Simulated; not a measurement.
# What HF and r²SCAN cost for Si2N2H2

Si2N2H2 (SMILES [Si]1N2[SiH2]N12) has 6 atoms, and is taken here as neutral and with spin multiplicity 1. A run at the r²SCAN-D4/def2-SVP level (74 basis functions) needed 1.6 s, on 1 thread of an Intel Xeon at 2.7 GHz. Every run below took under ten seconds.

Neighbour distances: Si–N 1.72 to 1.74 Å, N–N 1.60 Å, Si–H 1.44 to 1.45 Å. Single points, computed with an electronic-structure code. Hardware for each run: 1 thread of an Intel Xeon at 2.7 GHz.

| Method | Basis | Energy (hartree) | HOMO–LUMO gap (eV) | Wall time | Notes |
| --- | --- | --- | --- | --- | --- |
| r²SCAN-D4 | def2-SVP (74 functions) | −689.21201 | 2.13 | 1.6 s | no search from other starts |
| HF | STO-3G (30 functions) | −679.74269 | – | 0.20 s |  |

No cost ratio is given, since the runs differ in settings.

The r²SCAN-D4/def2-SVP run was launched with `dft run input.yaml --threads 1 --pin off --max-ram 2610MiB --events-out events.jsonl --progress --plain --runs-dir runs`.

Times are wall-clock times, each measured once on a shared host, where other jobs can slow it. The program was a development build of December 2026, and later builds may differ in speed. Unless noted, its times include a search for a lower state from other starts. Results belong to these settings; their convergence is not shown here.
